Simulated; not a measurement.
# How long does RPA@PBE take for Au4Cl3?

Au4Cl3 has 7 atoms, and is taken here as neutral and with spin multiplicity 2. A run at the RPA@PBE/def2-TZVP level (271 basis functions) finished in 38 s, on 4 threads of an Arm Neoverse V1, building on an earlier run. Every run below took under a minute.

Neighbour distances: Au–Au 2.57 to 3.38 Å, Au–Cl 2.34 to 2.47 Å. Single points, computed with an electronic-structure code. Settings: def2-TZVP (271 functions); no search from other starts; core potential. Each one ran with 4 threads of an Arm Neoverse V1.

| Method | Energy (hartree) | Correlation energy (hartree) | Dipole (D) | Wall time | Notes |
| --- | --- | --- | --- | --- | --- |
| BLYP-D4 | −1923.75099 | – | – | 16 s | unrestricted; started from an earlier run |
| PBE-D4 | −1923.42103 | – | 1.41 | 14 s | unrestricted; started from an earlier run; also forces |
| r²SCAN-D4 | −1923.95441 | – | – | 35 s | unrestricted; started from an earlier run |
| HF | −1917.88706 | – | 2.26 | 18 s | restricted open-shell; also forces |
| B3LYP-D4 | −1924.05019 | – | – | 25 s | unrestricted; started from an earlier run |
| PBE0-D4 | −1923.33394 | – | – | 28 s | unrestricted; started from an earlier run |
| r²SCAN0-D4 | −1923.69204 | – | – | 41 s | unrestricted; started from an earlier run |
| MP2 | −1920.18321 | −2.29202 | – | 30 s | 15 frozen orbitals; unrestricted; started from an earlier run |
| RPA@PBE | −1920.84661 | −3.11459 | – | 38 s | 15 frozen orbitals; unrestricted; started from an earlier run |

No ratio to PBE-D4 is drawn for the higher levels, since the runs differ in settings.

The RPA@PBE run was launched with `dft run in.yaml --threads 4 --pin off --events-out ev --progress --plain --max-ram 4787MiB`.

Each time is the wall time of a single run on a host shared with other jobs, which makes it rough. The program was a development build of December 2026, and later builds may differ in speed. Results belong to these settings; their convergence is not shown here.
